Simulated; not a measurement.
The cost of calculations on SrPd2Si2

The system is a crystal of composition SrPd2Si2. A run at the B3LYP level (5 atoms, 6×6×6 k mesh) needed 79 s, on 4 threads of an Arm Neoverse V1. Every run below took under ten minutes.

Starting cell: 5 atoms, space group I4/mmm, edges of 5.803 Å, angles of 136.4°, 136.4° and 63.4°, 18.35 Å³ per atom. Relaxations of cell and atoms, computed with an electronic-structure code. Settings: no spin polarisation.

Method  Basis                         k mesh    Relaxed volume (Å³/atom)  Gap (eV)  Wall time  Hardware                          Notes
PBE     PAW (an earlier set), 420 eV  8×8×8     18.81                     none      9.9 s      2 threads, AMD EPYC 9R45 (Zen 5)
PBEsol  PAW (an earlier set), 420 eV  8×8×8     18.07                     none      10 s       2 threads, AMD EPYC 9R45 (Zen 5)
r²SCAN  PAW (an earlier set), 500 eV  8×8×8     18.52                     none      19 s       2 threads, AMD EPYC 9R45 (Zen 5)
r²SCAN  PAW, 500 eV                   12×12×12  18.51                     none      6.6 min    1 thread, Arm Neoverse V1         also fields on a grid

No ratio to PBE is drawn for r²SCAN (8×8×8 mesh) or r²SCAN (12×12×12 mesh), since the runs differ in hardware or settings.

Another cell: 5 atoms, space group I4/mmm, edges of 5.833 Å, angles of 136.8°, 136.8° and 62.7°, 18.35 Å³ per atom. Single points with forces, stress, populations and fields on a grid, computed with an electronic-structure code. Settings: plane waves to 420 eV with PAW; a 6×6×6 k mesh; no spin polarisation. Hardware for each run: 4 threads of an Arm Neoverse V1.

Method  Gap (eV)  Pressure (GPa)  Largest force (eV/Å)  Wall time  Notes
PBE     none      2.3             0.182                 2.2 s
B3LYP   none      5.1             0.243                 79 s       also DOS

No cost ratio is given, since the runs differ in settings.

The B3LYP run was launched with:
    dft run input.yaml --threads 4 --pin off --max-ram 8192MiB --backend cpu --events-out ev --progress --plain --runs-dir out

Times are wall-clock times, each measured once on a shared host, where other jobs can slow it. The program was a development build of December 2026, and later builds may differ in speed. Results belong to these settings; their convergence is not shown here.
